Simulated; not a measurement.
How long does CCSD(T) take for BSiH2OF?

BSiH2OF (SMILES FB1O[SiH2]1) has 6 atoms, and is taken here as neutral and with spin multiplicity 1. A run at the CCSD(T)/def2-TZVPP level (163 basis functions) needed 44 s, on 2 threads of an Arm Neoverse N1. Every run below took under a minute.

Neighbour distances include: Si–O 1.75 Å, B–Si 1.89 Å, B–F 1.31 Å, B–O 1.34 Å. Single points, run with an electronic-structure code. Hardware for each run: 2 threads of an Arm Neoverse N1.

Method      Basis                       Energy (hartree)  Correlation energy (hartree)  HOMO–LUMO gap (eV)  Dipole (D)  Wall time  Notes
LDA         def2-TZVPP (163 functions)  −488.17645        –                             4.28                –           1.4 s
BLYP-D4     def2-TZVPP (163 functions)  −490.76625        –                             4.35                –           2.7 s
B97M-V      def2-TZVPP (163 functions)  −490.66553        –                             4.82                –           11 s
r²SCAN-D4   def2-TZVPP (163 functions)  −490.66724        –                             4.88                1.76        6.5 s      also forces
HSE06-D4    def2-TZVPP (163 functions)  −490.43925        –                             5.63                –           3.3 s
PBE0-D4     def2-TZVPP (163 functions)  −490.45485        –                             6.41                –           3.1 s
r²SCANh-D4  def2-TZVPP (163 functions)  −490.65393        –                             5.62                –           5.5 s
PBE-QIDH    def2-TZVPP (163 functions)  −490.33953        –                             –                   –           6.0 s      8 frozen orbitals
MP2         def2-QZVPP (301 functions)  −490.02618        −0.74870                      –                   –           16 s       8 frozen orbitals
RPA@PBE     def2-TZVPP (163 functions)  −490.30273        −1.09668                      –                   –           5.5 s      8 frozen orbitals
CCSD(T)     def2-TZVPP (163 functions)  −489.99437        −0.73525                      –                   –           44 s       8 frozen orbitals

On like hardware and at like settings, PBE-QIDH/def2-TZVPP took about 4.5 times as long as LDA/def2-TZVPP, RPA@PBE/def2-TZVPP about 4.1 times and CCSD(T)/def2-TZVPP about 32 times. No ratio to LDA/def2-TZVPP is drawn for r²SCAN-D4/def2-TZVPP or MP2/def2-QZVPP, since the runs differ in settings.

The CCSD(T)/def2-TZVPP run was launched with:
    dft run in.yaml --threads 2 --pin off --events-out ev --progress --plain --max-ram 4352MiB

Each time is the wall time of a single run on a host shared with other jobs, which makes it rough. The program was a development build of December 2026, and later builds may differ in speed. Unless noted, its times include a search for a lower state from other starts. Results belong to these settings; their convergence is not shown here.
